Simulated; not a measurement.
# B2SiHOClF2 at 11 levels of theory: results, times and hardware

B2SiHOClF2 (SMILES FB(Cl)B1O[SiH]1F) has 8 atoms, and is taken here as neutral and with spin multiplicity 1. A run at the CCSD(T)/def2-TZVPP level (253 basis functions) needed 4.7 min, on 4 threads of an Arm Neoverse V1. Every run below took under five minutes.

Neighbour distances include: Si–F 1.59 Å, B–Cl 1.75 Å, Si–O 1.71 Å, B–Si 1.89 Å. Single points, run with an electronic-structure code. Hardware for each run: 4 threads of an Arm Neoverse V1.

| Method | Basis | Energy (hartree) | Correlation energy (hartree) | HOMO–LUMO gap (eV) | Dipole (D) | Wall time | Notes |
| --- | --- | --- | --- | --- | --- | --- | --- |
| LDA | def2-TZVPP (253 functions) | −1070.27010 | – | 3.36 | – | 1.4 s |  |
| BLYP-D4 | def2-TZVPP (253 functions) | −1075.22381 | – | 3.52 | – | 2.3 s |  |
| B97M-V | def2-TZVPP (253 functions) | −1074.99157 | – | 3.96 | – | 9.5 s |  |
| r²SCAN-D4 | def2-TZVPP (253 functions) | −1075.05147 | – | 3.91 | 1.35 | 6.0 s | also forces |
| HSE06-D4 | def2-TZVPP (253 functions) | −1074.61729 | – | 4.79 | – | 4.9 s |  |
| LC-ωPBE | def2-TZVPP (253 functions) | −1074.82799 | – | 10.46 | – | 3.2 s |  |
| PBE0-D4 | def2-TZVPP (253 functions) | −1074.64599 | – | 5.57 | – | 4.2 s |  |
| PBE-QIDH | def2-TZVPP (253 functions) | −1074.42846 | – | – | – | 8.5 s | 15 frozen orbitals |
| MP2 | def2-QZVPP (455 functions) | −1073.82407 | −1.31280 | – | – | 32 s | 15 frozen orbitals |
| RPA@PBE | def2-TZVPP (253 functions) | −1074.27285 | −1.88823 | – | – | 6.0 s | 15 frozen orbitals |
| CCSD(T) | def2-TZVPP (253 functions) | −1073.75914 | −1.28449 | – | – | 4.7 min | 15 frozen orbitals |

At the same numerical settings on the same kind of machine, PBE-QIDH/def2-TZVPP took about 5.9 times as long as LDA/def2-TZVPP, RPA@PBE/def2-TZVPP about 4.1 times and CCSD(T)/def2-TZVPP about 190 times. No ratio to LDA/def2-TZVPP is drawn for r²SCAN-D4/def2-TZVPP or MP2/def2-QZVPP, since the runs differ in settings.

The CCSD(T)/def2-TZVPP run was launched with `dft run in.yaml --threads 4 --pin off --events-out ev --progress --plain --max-ram 10444MiB`.

Each time is the wall time of a single run on a host shared with other jobs, which makes it rough. The program was a development build of December 2026, and later builds may differ in speed. Unless noted, its times include a search for a lower state from other starts. Results belong to these settings; their convergence is not shown here.
